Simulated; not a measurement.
# CrS2O2: results and run times by method

CrS2O2 has 5 atoms, and is taken here with a charge of −2 and with spin multiplicity 1. A run at the CCSD(T)/def2-SVPD level (134 basis functions) finished in 2.0 min, on 4 threads of an Intel Xeon at 2.5 GHz, building on an earlier run. Every run below took under five minutes.

Neighbour distances: Cr–S 2.14 Å, Cr–O 1.59 Å. Single points, computed with an electronic-structure code. Settings: no search from other starts. Each run used 4 threads of an Intel Xeon at 2.5 GHz.

| Method | Basis | Energy (hartree) | Correlation energy (hartree) | HOMO–LUMO gap (eV) | Wall time | Notes |
| --- | --- | --- | --- | --- | --- | --- |
| PBE-D4 | def2-TZVPD (220 functions) | −1990.86246 | – | 1.69 | 5.5 s | started from an earlier run |
| B97M-V | def2-TZVPD (220 functions) | −1991.01775 | – | 1.89 | 13 s | started from an earlier run |
| r²SCAN-D4 | def2-TZVPD (220 functions) | −1991.39684 | – | 1.89 | 8.5 s | started from an earlier run |
| HF | STO-3G (46 functions) | −1965.97699 | – | 11.29 | 0.71 s |  |
| B3LYP-D4 | def2-TZVPD (220 functions) | −1991.56456 | – | 2.86 | 8.6 s | started from an earlier run |
| CAM-B3LYP-D4 | def2-TZVPD (220 functions) | −1991.49447 | – | 4.75 | 9.6 s | started from an earlier run |
| PBE0-D4 | def2-TZVPD (220 functions) | −1990.82817 | – | 3.21 | 8.5 s | started from an earlier run |
| MP2 | def2-TZVPD (220 functions) | −1989.63368 | −1.70862 | – | 42 s | 17 frozen orbitals; started from an earlier run |
| RPA@PBE | def2-TZVPD (220 functions) | −1990.04509 | −2.24085 | – | 12 s | 17 frozen orbitals; started from an earlier run |
| CCSD(T) | def2-SVPD (134 functions) | −1988.68080 | −1.35833 | – | 2.0 min | 17 frozen orbitals; started from an earlier run |

No ratio to PBE-D4/def2-TZVPD is drawn for the higher levels, because of different settings or a start from an earlier run. The highest filled level lies above zero in at least one run, where the extra charge is then held only by the finite basis. The T1 diagnostic reaches 0.049, so coupled cluster is less dependable here than usual.

The CCSD(T)/def2-SVPD run was launched with `dft run in.yaml --threads 4 --pin off --events-out ev --progress --plain --max-ram 3916MiB`.

Times are wall-clock times, each measured once on a host shared with other jobs, which makes it rough. The times of the program are those of a development build of December 2026. The results hold for the settings shown, and need not be converged.
